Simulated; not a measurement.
# What PBE and PBE0 cost for In2O4

In2O4 has 6 atoms, and is taken here as neutral and with spin multiplicity 3, which need not be its ground state. A run at the PBE0-D4/def2-TZVPD level (272 basis functions) took 8.5 s, on 4 threads of an AMD EPYC 9R45 (Zen 5). Every run below took under ten seconds.

Neighbour distances: In–O 2.29 to 2.43 Å, O–O 1.33 to 1.54 Å. Single points, run with an electronic-structure code. Settings: def2-TZVPD (272 functions); unrestricted; no search from other starts; core potential. Hardware for each run: 4 threads of an AMD EPYC 9R45 (Zen 5).
- LDA (started from an earlier run): 5.5 s; energy −678.45064 hartree
- PBE-D4 (started from an earlier run): 9.0 s; energy −680.91420 hartree
- PBE0-D4: 8.5 s; energy −680.84568 hartree

No ratio to PBE-D4 is drawn for PBE0-D4, since the runs differ in settings.

The PBE0-D4 run was launched with `dft run in.yaml --threads 4 --pin off --events-out ev --progress --plain --max-ram 4787MiB`.

Each time is the wall time of a single run on a host shared with other jobs, which makes it rough. The times of the program are those of a development build of December 2026. The results hold for the settings shown, and need not be converged.
